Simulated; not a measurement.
# The cost of calculations on C2H6BeFSi

C2H6BeFSi has 11 atoms, and is taken here as neutral and with spin multiplicity 2. A run at the r²SCAN-D4/def2-SVP level (99 basis functions) finished in 3.3 s, on 2 threads of an Arm Neoverse V1. Every run below took under ten seconds.

Neighbour distances include: Si–C 1.87 Å, Be–F 1.39 Å, C–C 1.46 Å, Be–C 1.77 to 1.83 Å. Single points, computed with an electronic-structure code. Settings: unrestricted. Hardware for each run: 2 threads of an Arm Neoverse V1.
- r²SCAN-D4 (def2-SVP, 99 functions; no search from other starts): 3.3 s; energy −483.55502 hartree
- HF (STO-3G, 35 functions): 0.32 s; energy −476.40830 hartree

No cost ratio is given, since the runs differ in settings.

The r²SCAN-D4/def2-SVP run was launched with `dft run input.yaml --threads 2 --pin off --max-ram 4350MiB --events-out events.jsonl --progress --plain --runs-dir runs`.

Times are wall-clock times, each measured once on a shared host, where other jobs can slow it. The times of the program are those of a development build of December 2026. Unless noted, its times include a search for a lower state from other starts. Results belong to these settings; their convergence is not shown here.
